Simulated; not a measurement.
# What PBE and PBE0 cost for WOBr4

WOBr4 has 6 atoms, and is taken here as neutral and with spin multiplicity 3, which need not be its ground state. A run at the PBE0-D4/def2-SVP level (174 basis functions) finished in 9.0 s, on 4 threads of an Arm Neoverse V2. Every run below took under a minute.

Neighbour distances: W–Br 2.54 Å, W–O 1.70 Å. Single points, computed with an electronic-structure code. Settings: def2-SVP (174 functions); unrestricted; no search from other starts; core potential. Each run used 4 threads of an Arm Neoverse V2.

| Method | Energy (hartree) | Wall time | Notes |
| --- | --- | --- | --- |
| PBE-D4 | −10436.27795 | 4.8 s | started from an earlier run |
| PBE0-D4 | −10436.54312 | 9.0 s |  |
| ωB97X-V | −10436.77722 | 50 s | started from an earlier run |

No ratio to PBE-D4 is drawn for PBE0-D4 or ωB97X-V, because of different settings or a start from an earlier run.

The PBE0-D4 run was launched with `dft run in.yaml --threads 4 --pin off --events-out ev --progress --plain --max-ram 4787MiB`.

Times are wall-clock times, each measured once on a shared host, where other jobs can slow it. The program was a development build of December 2026, and later builds may differ in speed. The results hold for the settings shown, and need not be converged.
